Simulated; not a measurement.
# How long does r²SCAN take for SnBiO4?

The system is a crystal of composition SnBiO4. A run at the r²SCAN level (12 atoms, 6×6×6 k mesh) took 1.9 min, on 1 thread of an Arm Neoverse V2. Every run below took under five minutes.

Cell: 12 atoms, space group P2/c, edges of 5.064, 5.955 and 5.533 Å, angles of 90°, 93.1° and 90°, 13.89 Å³ per atom. Single points with forces and stress, computed with an electronic-structure code. Settings: a 6×6×6 k mesh; no spin polarisation. Each one ran with 1 thread of an Arm Neoverse V2.
- PBE (plane waves to 420 eV with PAW; also bands on a path, DOS, populations and fields on a grid): 4.7 min; no gap, pressure 0.0 GPa, largest force 0.002 eV/Å
- r²SCAN (plane waves to 500 eV with PAW): 1.9 min; no gap, pressure −6.1 GPa, largest force 0.175 eV/Å

No ratio is drawn from the two times, since the runs differ in settings.

The r²SCAN run was launched with `dft run input.yaml --threads 1 --pin off --max-ram 2560MiB --backend cpu --events-out ev --progress --plain --runs-dir out`.

Each time is the wall time of a single run on a host shared with other jobs, which makes it rough. The times of the program are those of a development build of December 2026. Results belong to these settings; their convergence is not shown here.
